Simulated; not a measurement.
The cost of calculations on SiH5O2

SiH5O2 (SMILES O[SiH3].[OH-]) has 8 atoms, and is taken here with a charge of −1 and with spin multiplicity 1. A run at the CCSD(T)/def2-TZVPPD level (213 basis functions) needed 53 s, on 4 threads of an Arm Neoverse V1. Every run below took under a minute.

Neighbour distances: Si–O 1.72 Å, Si–H 1.53 to 1.58 Å, O–H 0.96 Å. No bond of normal length joins HO and SiH4O, which come within 2.56 Å. Single points, computed with an electronic-structure code. Settings: def2-TZVPPD (213 functions). Hardware for each run: 4 threads of an Arm Neoverse V1.

Method     Energy (hartree)  Correlation energy (hartree)  HOMO–LUMO gap (eV)  Wall time  Notes
PBE-D4     −442.73474        –                             –                   1.4 s
r²SCAN-D4  −442.93680        –                             –                   2.6 s
B3LYP-D4   −443.07854        –                             –                   2.2 s
PBE0-D4    −442.75018        –                             5.03                1.9 s
ωB97M-V    −442.95806        –                             –                   6.5 s
CCSD(T)    −442.33711        −0.72370                      –                   53 s       7 frozen orbitals

At the same numerical settings on the same kind of machine, r²SCAN-D4 took about 1.8 times as long as PBE-D4, ωB97M-V about 4.5 times and CCSD(T) about 37 times.

The CCSD(T) run was launched with:
    dft run in.yaml --threads 4 --pin off --events-out ev --progress --plain --max-ram 9574MiB

Each time is the wall time of a single run on a shared host, where other jobs can slow it. The times of the program are those of a development build of December 2026. Unless noted, its times include a search for a lower state from other starts. Results belong to these settings; their convergence is not shown here.
